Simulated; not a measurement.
# C2H7GaS2 at 3 levels of theory: results, times and hardware

C2H7GaS2 has 12 atoms, and is taken here as neutral and with spin multiplicity 1. A run at the CCSD(T)/def2-SVP level (131 basis functions) finished in 57 s, on 2 threads of an AMD EPYC (Zen 3).

Neighbour distances include: Ga–S 2.67 Å, Ga–C 1.96 to 1.99 Å, C–S 1.78 to 1.87 Å, Ga–H 1.57 Å. Single points, run with an electronic-structure code. Each one ran with 2 threads of an AMD EPYC (Zen 3).
- MP2 (def2-TZVPP, 292 functions; 21 frozen orbitals): 30 s; energy −2799.10610 hartree, correlation energy −0.94805 hartree
- CCSD(T) (def2-SVP, 131 functions; 21 frozen orbitals): 57 s; energy −2798.39725 hartree, correlation energy −0.85304 hartree

No cost ratio is given, since the runs differ in settings.

Another geometry was used too. Neighbour distances include: Ga–S 2.49 Å, Ga–C 2.02 to 2.04 Å, C–S 1.78 to 1.98 Å, Ga–H 1.56 Å. Single point, computed with an electronic-structure code. Settings: def2-SVP (131 functions); no search from other starts. r²SCAN-D4 took 7.5 s on 2 threads of an AMD EPYC (Zen 3). Result: energy −2800.98248 hartree, HOMO–LUMO gap 4.60 eV.

The CCSD(T)/def2-SVP run was launched with `dft run input.yaml --threads 2 --pin off --max-ram 5220MiB --events-out events.jsonl --progress --plain --runs-dir runs`.

Each time is the wall time of a single run on a shared host, where other jobs can slow it. The times of the program are those of a development build of December 2026. Unless noted, its times include a search for a lower state from other starts. The results hold for the settings shown, and need not be converged.
